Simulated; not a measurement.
# How long does CCSDT(Q) take for CHSi2?

CHSi2 has 4 atoms, and is taken here as neutral and with spin multiplicity 2. A run at the CCSDT(Q)/cc-pVDZ level (55 basis functions) finished in 3.3 min, on 1 thread of an Intel Xeon at 2.5 GHz. Every run below took under five minutes.

Neighbour distances: Si–Si 2.43 Å, Si–C 1.77 Å, C–H 1.09 Å. Single points, computed with an electronic-structure code. Settings: cc-pVDZ (55 functions). Each run used 1 thread of an Intel Xeon at 2.5 GHz.

| Method | Energy (hartree) | Correlation energy (hartree) | Wall time | Notes |
| --- | --- | --- | --- | --- |
| PBE | −617.24151 | – | 6.5 s | unrestricted |
| B97M-V | −617.44265 | – | 23 s | unrestricted |
| r²SCAN | −617.50638 | – | 13 s | unrestricted |
| HF | −616.21530 | – | 3.8 s | unrestricted |
| B3LYP | −617.62009 | – | 4.9 s | unrestricted |
| PBE0 | −617.29496 | – | 5.5 s | unrestricted |
| ωB97M-V | −617.53854 | – | 16 s | unrestricted |
| B2PLYP | −617.29293 | – | 7.0 s | 11 frozen orbitals; unrestricted |
| MP2 | −616.49620 | −0.28680 | 10 s | 11 frozen orbitals; restricted open-shell; also forces |
| RPA@PBE | −616.67887 | −0.48719 | 9.5 s | 11 frozen orbitals; unrestricted |
| MRCISD+Q(9,9) | −616.53979 | – | 68 s | frozen core; restricted open-shell |
| CCSD(T) | −616.54205 | −0.32675 | 29 s | 11 frozen orbitals; unrestricted |
| BCCD(T) | −616.54224 | −0.32694 | 28 s | 11 frozen orbitals; unrestricted |
| CCSDT(Q) | −616.54477 | −0.32947 | 3.3 min | 11 frozen orbitals; unrestricted |

No ratio to PBE is drawn for the higher levels, because of different settings or searches for a lower state. CCSDT(Q) lies 2.72 millihartree below CCSD(T).

The CCSDT(Q) run was launched with `dft run in.yaml --threads 1 --pin off --events-out ev --progress --plain --max-ram 2393MiB`.

Times are wall-clock times, each measured once on a shared host, where other jobs can slow it. The program was a development build of December 2026, and later builds may differ in speed. Unless noted, its times include a search for a lower state from other starts. The results hold for the settings shown, and need not be converged.
